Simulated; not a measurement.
C6H15AsO3 at 6 levels of theory: results, times and hardware

C6H15AsO3 has 25 atoms, and is taken here as neutral and with spin multiplicity 1. A run at the MP2/def2-SVP level (233 basis functions) needed 18 s, on 4 threads of an Intel Xeon at 2.5 GHz, building on an earlier run.

Neighbour distances: As–O 1.79 Å, C–O 1.42 Å, C–C 1.51 Å, C–H 1.10 to 1.11 Å. Single points, computed with an electronic-structure code. Settings: no search from other starts. Each one ran with 4 threads of an Intel Xeon at 2.5 GHz.

Method     Basis                      Energy (hartree)  Correlation energy (hartree)  HOMO–LUMO gap (eV)  Wall time  Notes
BLYP-D4    def2-TZVP (417 functions)  −2699.34683       –                             5.09                23 s       started from an earlier run
PBE-D4     def2-TZVP (417 functions)  −2698.54219       –                             5.08                21 s       started from an earlier run
r²SCAN-D4  def2-TZVP (417 functions)  −2699.16640       –                             5.56                31 s       started from an earlier run
HF         STO-3G (78 functions)      −2664.02860       –                             16.46               2.3 s
PBE0-D4    def2-TZVP (417 functions)  −2698.63723       –                             7.26                45 s       started from an earlier run
MP2        def2-SVP (233 functions)   −2695.75621       −1.64518                      –                   18 s       18 frozen orbitals; started from an earlier run

No ratio to PBE-D4/def2-TZVP is drawn for r²SCAN-D4/def2-TZVP, PBE0-D4/def2-TZVP or MP2/def2-SVP, because of different settings or a start from an earlier run.

The MP2/def2-SVP run was launched with:
    dft run in.yaml --threads 4 --pin off --events-out ev --progress --plain --max-ram 6963MiB

Times are wall-clock times, each measured once on a shared host, where other jobs can slow it. The times of the program are those of a development build of December 2026. The results hold for the settings shown, and need not be converged.
